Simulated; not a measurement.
# How long does r²SCAN take for C6H5ClSi?

C6H5ClSi (SMILES C#CC1=C[SiH2]C(Cl)=C1) has 13 atoms, and is taken here as neutral and with spin multiplicity 1. A run at the r²SCAN-D4/def2-SVP level (145 basis functions) needed 4.8 s, on 2 threads of an Arm Neoverse V2. Every run below took under ten seconds.

Neighbour distances include: C–Cl 1.72 Å, Si–C 1.88 to 1.91 Å, C–C 1.20 to 1.46 Å, Si–H 1.46 Å. Single points, run with an electronic-structure code. Hardware for each run: 2 threads of an Arm Neoverse V2.

| Method | Basis | Energy (hartree) | HOMO–LUMO gap (eV) | Wall time | Notes |
| --- | --- | --- | --- | --- | --- |
| r²SCAN-D4 | def2-SVP (145 functions) | −980.62972 | 2.93 | 4.8 s | no search from other starts |
| HF | STO-3G (53 functions) | −967.39402 | – | 0.36 s |  |

No ratio is drawn from the two times, since the runs differ in settings.

The r²SCAN-D4/def2-SVP run was launched with `dft run input.yaml --threads 2 --pin off --max-ram 5220MiB --events-out events.jsonl --progress --plain --runs-dir runs`.

Times are wall-clock times, each measured once on a host shared with other jobs, which makes it rough. The program was a development build of December 2026, and later builds may differ in speed. Unless noted, its times include a search for a lower state from other starts. The results hold for the settings shown, and need not be converged.
